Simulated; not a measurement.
C3H8BNO at 11 levels of theory: results, times and hardware

C3H8BNO (SMILES CB1CC(N)O1) has 14 atoms, and is taken here as neutral and with spin multiplicity 1. A run at the CCSD(T)/def2-TZVPP level (298 basis functions) finished in 18 min, on 4 threads of an Arm Neoverse V1.

Neighbour distances include: C–O 1.49 Å, B–O 1.37 Å, C–N 1.41 Å, C–C 1.53 Å. Single points, computed with an electronic-structure code. Each one ran with 4 threads of an Arm Neoverse V1.

Method        Basis                       Energy (hartree)  Correlation energy (hartree)  HOMO–LUMO gap (eV)  Dipole (D)  Wall time  Notes
BLYP-D4       def2-TZVPP (298 functions)  −274.02008        –                             5.63                –           2.9 s
revPBE-D4     def2-TZVPP (298 functions)  −274.05638        –                             5.65                –           2.5 s
B97M-V        def2-TZVPP (298 functions)  −274.09502        –                             6.42                –           12 s
r²SCAN-D4     def2-TZVPP (298 functions)  −273.95461        –                             6.27                0.62        6.5 s      also forces
CAM-B3LYP-D4  def2-TZVPP (298 functions)  −273.98561        –                             10.57               –           4.3 s
HSE06-D4      def2-TZVPP (298 functions)  −273.77964        –                             7.29                –           4.1 s
PBE0-D4       def2-TZVPP (298 functions)  −273.79549        –                             8.09                –           3.7 s
PBE-QIDH      def2-TZVPP (298 functions)  −273.74816        –                             –                   –           8.0 s      6 frozen orbitals
MP2           def2-QZVPP (582 functions)  −273.54418        −1.12721                      –                   –           40 s       6 frozen orbitals
RPA@PBE       def2-TZVPP (298 functions)  −274.05049        −1.70722                      –                   –           9.0 s      6 frozen orbitals
CCSD(T)       def2-TZVPP (298 functions)  −273.54540        −1.14108                      –                   –           18 min     6 frozen orbitals

On like hardware and at like settings, PBE-QIDH/def2-TZVPP took about 2.8 times as long as BLYP-D4/def2-TZVPP, RPA@PBE/def2-TZVPP about 3.1 times and CCSD(T)/def2-TZVPP about 370 times. No ratio to BLYP-D4/def2-TZVPP is drawn for r²SCAN-D4/def2-TZVPP or MP2/def2-QZVPP, since the runs differ in settings.

The CCSD(T)/def2-TZVPP run was launched with:
    dft run in.yaml --threads 4 --pin off --events-out ev --progress --plain --max-ram 10444MiB

Times are wall-clock times, each measured once on a shared host, where other jobs can slow it. The program was a development build of December 2026, and later builds may differ in speed. Unless noted, its times include a search for a lower state from other starts. Results belong to these settings; their convergence is not shown here.
